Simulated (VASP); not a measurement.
# Timings for In2Ge2S2: PBE and HSE06

The system is an interface cell of composition In2Ge2S2. A run at the HSE06 level (6 atoms, 6×6×1 k mesh) took 1.9 h in VASP, with 1 MPI rank on an AMD EPYC (Zen 5).

Cell: 6 atoms, edges of 3.947, 3.947 and 24.080 Å, angles of 90°, 90° and 120°. Single points with forces and stress, run with VASP 6.6.1. Settings: plane waves to 410 eV with PAW (Ge_d, In_d, S); no spin polarisation.

| Method | k mesh | Gap (eV) | Largest force (eV/Å) | Wall time | Hardware | Notes |
| --- | --- | --- | --- | --- | --- | --- |
| PBE-D3(BJ) | 12×12×1 | 0.02 | 0.011 | 12 min | 1 MPI rank, Intel Xeon Platinum 8481C (Sapphire Rapids) |  |
| HSE06 | 6×6×1 | 0.18 | 0.316 | 1.9 h | 1 MPI rank, AMD EPYC (Zen 5) | also fields on a grid |

No ratio is drawn from the two times, since the runs differ in hardware and settings. The time of HSE06 includes a first step with PBE, which took 1.7 min.

Each step of the HSE06 run was launched with `mpirun -np 1 vasp_std > vasp.out`.

Times are wall-clock times, each measured once on a host shared with other jobs, which makes it rough. Gaps lie between the cell's highest filled and lowest empty level on the k mesh. The results hold for the settings shown, and need not be converged.
